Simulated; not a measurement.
# The cost of calculations on CH5FN2Si

CH5FN2Si has 10 atoms, and is taken here with a charge of +1 and with spin multiplicity 2. A run at the ωB97X-V/aug-cc-pVTZ level (349 basis functions) took 43 s, on 4 threads of an Arm Neoverse V1. Every run below took under a minute.

Neighbour distances include: Si–N 1.75 Å, C–F 1.35 Å, C–N 1.25 to 1.35 Å, Si–H 1.48 to 1.49 Å. Single points, run with an electronic-structure code. Settings: unrestricted. Each one ran with 4 threads of an Arm Neoverse V1.
- LDA (def2-TZVPD, 239 functions): 4.4 s; energy −536.67916 hartree
- ωB97X-V (aug-cc-pVTZ, 349 functions): 43 s; energy −539.59741 hartree

No ratio is drawn from the two times, since the runs differ in settings.

The ωB97X-V/aug-cc-pVTZ run was launched with `dft run in.yaml --threads 4 --pin off --events-out ev --progress --plain --max-ram 10444MiB`.

Each time is the wall time of a single run on a host shared with other jobs, which makes it rough. The times of the program are those of a development build of December 2026. Unless noted, its times include a search for a lower state from other starts. Results belong to these settings; their convergence is not shown here.
